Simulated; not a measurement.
# Timings for GaH4: PBE and B3LYP

GaH4 has 5 atoms, and is taken here as neutral and with spin multiplicity 2. A geometry optimisation at the B3LYP/def2-SVP level (52 basis functions) finished in 38 s, on 1 thread of an Arm Neoverse V1. Every run below took under a minute.

Neighbour distances at the start: Ga–H 1.57 to 1.58 Å. No bond of normal length joins GaH3 and H, which come within 1.86 Å. Geometry optimisation, computed with an electronic-structure code. Settings: def2-SVP (52 functions); unrestricted. B3LYP took 38 s on 1 thread of an Arm Neoverse V1. Result: energy −1926.96677 hartree, dipole 0.25 D.

Neighbour distances at the start: Ga–H 1.58 to 1.59 Å. No bond of normal length joins GaH3 and H, which come within 1.86 Å. Geometry optimisation, run with an electronic-structure code. Settings: def2-SVP (52 functions); unrestricted. PBE took 34 s on 1 thread of an Arm Neoverse V1. Result: energy −1926.60433 hartree, dipole 0.84 D.

The B3LYP run was launched with `dft run input.yaml --threads 1 --pin off --max-ram 2048MiB --backend cpu --events-out ev --progress --plain --runs-dir out`.

Times are wall-clock times, each measured once on a shared host, where other jobs can slow it. The program was a development build of December 2026, and later builds may differ in speed. Unless noted, its times include a search for a lower state from other starts. The results hold for the settings shown, and need not be converged.
